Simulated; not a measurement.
# What PBE and HSE06 cost for Ga15N16H2

The system is a supercell of composition Ga15N16H2. A run at the HSE06 level (33 atoms, 1×1×1 shifted k mesh) needed 1.7 min, on 8 threads of an Arm Neoverse V2, building on an earlier run. Every run below took under five minutes.

Cell: 33 atoms, edges of 6.437, 6.437 and 10.487 Å, angles of 90°, 90° and 120°, 11.40 Å³ per atom. Single points with forces, computed with an electronic-structure code. Settings: a 1×1×1 shifted k mesh; spin-polarised; total moment held. Each one ran with 8 threads of an Arm Neoverse V2.

| Method | Basis | Gap (eV) | Largest force (eV/Å) | Net moment (μB) | Wall time | Notes |
| --- | --- | --- | --- | --- | --- | --- |
| LDA | PAW (an earlier set), 420 eV | 0.55 | 0.574 | 1.00 | 5.1 s |  |
| PBE | PAW (an earlier set), 550 eV | 0.64 | 0.031 | 1.00 | 8.1 s |  |
| r²SCAN | PAW (an earlier set), 500 eV | 0.83 | 0.334 | 1.00 | 11 s |  |
| HSE06 | PAW (an earlier set), 420 eV | 1.53 | 0.614 | 1.00 | 1.7 min | started from an earlier run; also populations, field gradients and analysis of states |

No ratio to PBE is drawn for r²SCAN or HSE06, since the runs differ in settings. From LDA to HSE06 the gap goes from 0.55 to 1.53 eV. At one k point in this cell, the results of HSE06 may be off.

The HSE06 run was launched with `dft run input.yaml --threads 8 --pin off --max-ram 19783MiB --backend cpu --events-out ev --progress --plain --runs-dir out`.

Each time is the wall time of a single run on a shared host, where other jobs can slow it. The program was a development build of December 2026, and later builds may differ in speed. With spin, its times can include a search for a lower state. Gaps lie between the cell's highest filled and lowest empty level on the k mesh. The 1×1×1 mesh is coarse, and a denser one would cost more. The results hold for the settings shown, and need not be converged.
